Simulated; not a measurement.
# How long does CCSD(T) take for CH5As?

CH5As has 7 atoms, and is taken here as neutral and with spin multiplicity 1. A run at the CCSD(T)/def2-TZVPD level (136 basis functions) took 8.0 s, on 4 threads of an Arm Neoverse V1, building on an earlier run. Every run below took under ten seconds.

Neighbour distances: C–As 1.97 Å, As–H 1.52 Å, C–H 1.09 Å. Single points, computed with an electronic-structure code. Settings: no search from other starts. Each run used 4 threads of an Arm Neoverse V1.

| Method | Basis | Energy (hartree) | Correlation energy (hartree) | HOMO–LUMO gap (eV) | Wall time | Notes |
| --- | --- | --- | --- | --- | --- | --- |
| LDA | def2-TZVP (109 functions) | −2273.29021 | – | 5.69 | 0.35 s | started from an earlier run |
| PBE-D4 | def2-TZVP (109 functions) | −2276.59403 | – | 5.74 | 0.60 s | started from an earlier run |
| r²SCAN-D4 | def2-TZVP (109 functions) | −2276.95528 | – | 6.40 | 1.2 s | started from an earlier run |
| HF | 6-31G (46 functions) | −2274.58593 | – | 13.57 | 0.20 s |  |
| B3LYP-D4 | def2-TZVP (109 functions) | −2277.04837 | – | 7.19 | 0.70 s | started from an earlier run |
| CAM-B3LYP-D4 | def2-TZVP (109 functions) | −2277.09087 | – | 9.86 | 0.80 s | started from an earlier run |
| HSE06-D4 | def2-TZVP (109 functions) | −2276.66810 | – | 6.89 | 0.85 s | started from an earlier run |
| PBE-QIDH | def2-TZVP (109 functions) | −2276.33433 | – | – | 1.1 s | 10 frozen orbitals; started from an earlier run |
| MP2 | def2-TZVP (109 functions) | −2275.42861 | −0.44656 | – | 0.45 s | 10 frozen orbitals; started from an earlier run |
| RPA@PBE | def2-TZVP (109 functions) | −2275.68804 | −0.73821 | – | 1.0 s | 10 frozen orbitals; started from an earlier run |
| CCSD(T) | def2-TZVPD (136 functions) | −2275.47941 | −0.49655 | – | 8.0 s | 10 frozen orbitals; started from an earlier run |

No ratio to PBE-D4/def2-TZVP is drawn for the higher levels, because of different settings or a start from an earlier run.

Neighbour distances at the start: C–As 1.98 Å, As–H 1.56 to 1.57 Å, C–H 1.08 to 1.17 Å. Geometry optimisations, computed with an electronic-structure code.

| Method | Basis | Energy (hartree) | Dipole (D) | Wall time | Hardware |
| --- | --- | --- | --- | --- | --- |
| r²SCAN-D4 | def2-TZVP (109 functions) | −2276.95530 | 0.99 | 4.5 s | 2 threads, AMD EPYC 9R45 (Zen 5) |
| B3LYP-D4 | def2-SVPD (98 functions) | −2276.72676 | 0.84 | 9.4 s | 2 threads, Arm Neoverse V1 |

No cost ratio is given, since the runs differ in hardware and settings.

The CCSD(T)/def2-TZVPD run was launched with `dft run in.yaml --threads 4 --pin off --events-out ev --progress --plain --max-ram 3916MiB`.

Each time is the wall time of a single run on a host shared with other jobs, which makes it rough. The times of the program are those of a development build of December 2026. Unless noted, its times include a search for a lower state from other starts. The results hold for the settings shown, and need not be converged.
